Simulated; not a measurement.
# The cost of calculations on Ru2Pt

The system is a crystal of composition Ru2Pt. A run at the r²SCAN level (3 atoms, 16×16×16 k mesh) finished in 24 s, on 1 thread of an AMD EPYC 9R45 (Zen 5). Every run below took under a minute.

Cell: 3 atoms, space group Immm, edges of 4.758 Å, angles of 146.7°, 132.6° and 59.2°, 14.39 Å³ per atom. Single points with forces and stress, run with an electronic-structure code. Settings: a 16×16×16 k mesh; no spin polarisation. Each run used 1 thread of an AMD EPYC 9R45 (Zen 5).
- PBE (plane waves to 420 eV with PAW; also bands on a path, DOS, Bader charges, populations and fields on a grid): 47 s; no gap, pressure 0.0 GPa, largest force 0.002 eV/Å
- r²SCAN (plane waves to 500 eV with PAW): 24 s; no gap, pressure −6.2 GPa, largest force 0.114 eV/Å

No cost ratio is given, since the runs differ in settings.

The r²SCAN run was launched with `dft run input.yaml --threads 1 --pin off --max-ram 2560MiB --backend cpu --events-out ev --progress --plain --runs-dir out`.

Each time is the wall time of a single run on a host shared with other jobs, which makes it rough. The program was a development build of December 2026, and later builds may differ in speed. Results belong to these settings; their convergence is not shown here.
